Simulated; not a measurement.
# The cost of calculations on C2H6Al

C2H6Al has 9 atoms, and is taken here with a charge of +1 and with spin multiplicity 1. A run at the CCSD(T)/def2-TZVPP level (188 basis functions) took 33 s, on 2 threads of an Arm Neoverse V1. Every run below took under a minute.

Neighbour distances: Al–C 2.05 Å, C–C 1.39 Å, Al–H 1.56 to 1.57 Å, C–H 1.09 to 1.33 Å. Single points, run with an electronic-structure code. Settings: def2-TZVPP (188 functions). Hardware for each run: 2 threads of an Arm Neoverse V1.
- PBE-D4: 2.0 s; energy −321.66942 hartree
- r²SCAN-D4: 4.2 s; energy −321.84118 hartree
- B3LYP-D4: 3.1 s; energy −321.96110 hartree
- PBE0-D4: 2.7 s; energy −321.70781 hartree, HOMO–LUMO gap 5.70 eV
- ωB97M-V: 9.0 s; energy −321.85439 hartree
- CCSD(T) (7 frozen orbitals): 33 s; energy −321.30677 hartree, correlation energy −0.45109 hartree

With matching settings and hardware, r²SCAN-D4 took about 2.0 times as long as PBE-D4, ωB97M-V about 4.4 times and CCSD(T) about 16 times.

The CCSD(T) run was launched with `dft run in.yaml --threads 2 --pin off --events-out ev --progress --plain --max-ram 4352MiB`.

Each time is the wall time of a single run on a shared host, where other jobs can slow it. The program was a development build of December 2026, and later builds may differ in speed. Unless noted, its times include a search for a lower state from other starts. Results belong to these settings; their convergence is not shown here.
